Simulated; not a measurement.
# What LDA and PBE0 cost for C3H9AlS

C3H9AlS has 14 atoms, and is taken here with a charge of +1 and with spin multiplicity 2. A run at the PBE0/def2-mTZVPP level (151 basis functions) took 2.0 s, on 4 threads of an Intel Xeon Platinum 8488C (Sapphire Rapids). Every run below took under ten seconds.

Neighbour distances include: Al–S 2.42 Å, C–S 1.81 to 1.85 Å, Al–C 1.96 Å, C–C 1.51 Å. Single points, run with an electronic-structure code. Settings: unrestricted. Each run used 4 threads of an Intel Xeon Platinum 8488C (Sapphire Rapids).

| Method | Basis | Energy (hartree) | Wall time | Notes |
| --- | --- | --- | --- | --- |
| LDA | 6-31++G** (152 functions) | −756.42285 | 2.7 s |  |
| PBE0 | def2-mTZVPP (151 functions) | −759.66881 | 2.0 s | no search from other starts; also forces |

No cost ratio is given, since the runs differ in settings.

The PBE0/def2-mTZVPP run was launched with `dft run in.yaml --threads 4 --pin off --events-out ev --progress --plain --max-ram 10444MiB`.

Times are wall-clock times, each measured once on a host shared with other jobs, which makes it rough. The program was a development build of December 2026, and later builds may differ in speed. Unless noted, its times include a search for a lower state from other starts. Results belong to these settings; their convergence is not shown here.
